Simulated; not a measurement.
# Timings for C14H16O2W: PBE, B3LYP and more

C14H16O2W has 33 atoms, and is taken here as neutral and with spin multiplicity 3, which need not be its ground state. A run at the B3LYP-D4/def2-TZVP level (632 basis functions) took 8.5 s, on one NVIDIA H100 GPU and 2 threads of an AMD EPYC 7R13 (Zen 3), building on an earlier run.

Neighbour distances: W–C 2.26 to 2.37 Å, C–O 1.36 to 1.41 Å, C–C 1.43 to 1.47 Å, C–H 1.10 to 1.11 Å. Single points, computed with an electronic-structure code. Settings: def2-TZVP (632 functions); unrestricted; no search from other starts; density fitting; core potential; started from an earlier run. Each one ran with one NVIDIA H100 GPU and 2 threads of an AMD EPYC 7R13 (Zen 3).

| Method | Energy (hartree) | Wall time |
| --- | --- | --- |
| PBE-D4 | −760.08121 | 10 s |
| revPBE-D4 | −760.84610 | 8.0 s |
| r²SCAN-D4 | −760.51996 | 13 s |
| B3LYP-D4 | −760.92400 | 8.5 s |
| PBE0-D4 | −760.07651 | 11 s |
| ωB97X-V | −760.61672 | 18 s |

No ratio to PBE-D4 is drawn for the higher levels, because of a start from an earlier run.

The B3LYP-D4 run was launched with `dft run in.yaml --threads 2 --pin off --events-out ev --progress --plain --max-ram 32768MiB --backend cuda --devices 0, --max-vram 18GiB`.

Each time is the wall time of a single run on a host shared with other jobs, which makes it rough. Other jobs may have used the GPU too. The program was a development build of December 2026, and later builds may differ in speed. Results belong to these settings; their convergence is not shown here.
